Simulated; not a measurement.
# Timings for CH4GeO2: PBE, CCSD(T) and more

CH4GeO2 has 8 atoms, and is taken here with a charge of +1 and with spin multiplicity 2. A run at the CCSD(T)/def2-SVP level (94 basis functions) took 3.2 min, on 1 thread of an Arm Neoverse V2. Every run below took under five minutes.

Neighbour distances: Ge–O 1.84 Å, C–O 1.20 to 1.32 Å, Ge–H 1.53 Å, C–H 1.10 Å. Single points, computed with an electronic-structure code. Settings: def2-SVP (94 functions); unrestricted. Hardware for each run: 1 thread of an Arm Neoverse V2.

| Method | Energy (hartree) | Correlation energy (hartree) | Wall time | Notes |
| --- | --- | --- | --- | --- |
| PBE | −2266.66636 | – | 24 s |  |
| revPBE | −2266.97493 | – | 23 s |  |
| r²SCAN | −2267.08140 | – | 41 s |  |
| HF | −2264.54734 | – | 13 s |  |
| B3LYP | −2267.22546 | – | 30 s |  |
| PBE0 | −2266.71071 | – | 25 s |  |
| ωB97M-V | −2266.99302 | – | 2.8 min |  |
| B2PLYP | −2266.62814 | – | 29 s | 12 frozen orbitals |
| MP2 | −2265.22134 | −0.67400 | 16 s | 12 frozen orbitals |
| RPA@PBE | −2265.56633 | −1.12723 | 56 s | 12 frozen orbitals |
| CCSD(T) | −2265.27537 | −0.72803 | 3.2 min | 12 frozen orbitals |

No ratio to PBE is drawn for the higher levels, because of different settings or searches for a lower state. MP2 gives 93 % of the correlation energy of CCSD(T).

The CCSD(T) run was launched with `dft run input.yaml --threads 1 --pin off --max-ram 2610MiB --events-out events.jsonl --progress --plain --runs-dir runs`.

Times are wall-clock times, each measured once on a host shared with other jobs, which makes it rough. The times of the program are those of a development build of December 2026. Unless noted, its times include a search for a lower state from other starts. The results hold for the settings shown, and need not be converged.
